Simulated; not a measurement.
# How long does CAM-B3LYP take for Si2H6O?

Si2H6O has 9 atoms, and is taken here as neutral and with spin multiplicity 1. A geometry optimisation at the CAM-B3LYP/cc-pVDZ level (80 basis functions) finished in 35 s, on 2 threads of an Arm Neoverse V1.

Neighbour distances at the start: Si–O 1.70 Å, Si–H 1.48 to 1.54 Å, O–H 0.99 Å. No bond of normal length joins SiH2 and SiH4O, which come within 2.67 Å. Geometry optimisation, computed with an electronic-structure code. Settings: cc-pVDZ (80 functions). CAM-B3LYP took 35 s on 2 threads of an Arm Neoverse V1. Result: energy −657.75658 hartree, dipole 4.48 D.

Neighbour distances at the start: Si–O 1.68 Å, Si–H 1.48 to 1.53 Å, O–H 0.98 Å. No bond of normal length joins SiH2 and SiH4O, which come within 2.67 Å. Geometry optimisation, computed with an electronic-structure code. Settings: def2-mTZVP (86 functions). r²SCAN took 24 s on 2 threads of an Intel Xeon Platinum 8375C (Ice Lake). Result: energy −657.71323 hartree, dipole 4.24 D.

The CAM-B3LYP/cc-pVDZ run was launched with `dft run input.yaml --threads 2 --pin off --max-ram 3072MiB --backend cpu --events-out ev --progress --plain --runs-dir out`.

Times are wall-clock times, each measured once on a shared host, where other jobs can slow it. The program was a development build of December 2026, and later builds may differ in speed. Unless noted, its times include a search for a lower state from other starts. The results hold for the settings shown, and need not be converged.
